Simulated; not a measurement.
# Timings for C3H5Cl3Si: B2PLYP and RPA@PBE0

C3H5Cl3Si has 12 atoms, and is taken here with a charge of +1 and with spin multiplicity 2. A run at the RPA@PBE0/pcseg-2 level (296 basis functions) took 24 s, on 8 threads of an Arm Neoverse V2. Every run below took under a minute.

Neighbour distances: Si–Cl 2.03 to 2.04 Å, Si–C 1.86 Å, C–C 1.33 to 1.49 Å, C–H 1.08 to 1.10 Å. Single points, run with an electronic-structure code. Settings: pcseg-2 (296 functions); unrestricted. Each run used 8 threads of an Arm Neoverse V2.
- B2PLYP (23 frozen orbitals): 13 s; energy −1786.69783 hartree
- RPA@PBE0 (23 frozen orbitals): 24 s; energy −1785.48134 hartree, correlation energy −1.66135 hartree

No cost ratio is given, since the runs differ in settings.

The RPA@PBE0 run was launched with `dft run in.yaml --threads 8 --pin off --events-out ev --progress --plain --max-ram 18278MiB`.

Times are wall-clock times, each measured once on a shared host, where other jobs can slow it. The times of the program are those of a development build of December 2026. Unless noted, its times include a search for a lower state from other starts. Results belong to these settings; their convergence is not shown here.
